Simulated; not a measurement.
# Timings for C4H6BFSi: HF and r²SCAN

C4H6BFSi (SMILES FC1=CBC([SiH3])=C1) has 13 atoms, and is taken here as neutral and with spin multiplicity 1. A run at the r²SCAN-D4/def2-SVP level (132 basis functions) took 1.6 s, on 2 threads of an Intel Xeon 6975P-C (Granite Rapids). Every run below took under ten seconds.

Neighbour distances include: Si–C 1.87 Å, C–F 1.34 Å, C–C 1.34 to 1.48 Å, B–C 1.56 to 1.60 Å. Single points, computed with an electronic-structure code. Each run used 2 threads of an Intel Xeon 6975P-C (Granite Rapids).
- r²SCAN-D4 (def2-SVP, 132 functions; no search from other starts): 1.6 s; energy −569.67022 hartree, HOMO–LUMO gap 2.03 eV
- HF (STO-3G, 45 functions): 0.24 s; energy −561.07062 hartree

No cost ratio is given, since the runs differ in settings.

The r²SCAN-D4/def2-SVP run was launched with `dft run input.yaml --threads 2 --pin off --max-ram 5220MiB --events-out events.jsonl --progress --plain --runs-dir runs`.

Times are wall-clock times, each measured once on a host shared with other jobs, which makes it rough. The times of the program are those of a development build of December 2026. Unless noted, its times include a search for a lower state from other starts. The results hold for the settings shown, and need not be converged.
